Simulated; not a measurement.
# LiBPH: results and run times by method

LiBPH (SMILES [LiH-][P+]#B) has 4 atoms, and is taken here as neutral and with spin multiplicity 1. A run at the r²SCAN-D4/def2-SVP level (46 basis functions) needed 1.4 s, on 1 thread of an Arm Neoverse V1. Every run below took under ten seconds.

Neighbour distances: B–P 1.63 Å, Li–P 2.49 Å, Li–H 1.41 Å. Single points, computed with an electronic-structure code. Each one ran with 1 thread of an Arm Neoverse V1.
- r²SCAN-D4 (def2-SVP, 46 functions; no search from other starts): 1.4 s; energy −373.93296 hartree
- HF (STO-3G, 20 functions): 0.10 s; energy −368.97530 hartree

No cost ratio is given, since the runs differ in settings.

The r²SCAN-D4/def2-SVP run was launched with `dft run input.yaml --threads 1 --pin off --max-ram 2610MiB --events-out events.jsonl --progress --plain --runs-dir runs`.

Each time is the wall time of a single run on a shared host, where other jobs can slow it. The times of the program are those of a development build of December 2026. Unless noted, its times include a search for a lower state from other starts. The results hold for the settings shown, and need not be converged.
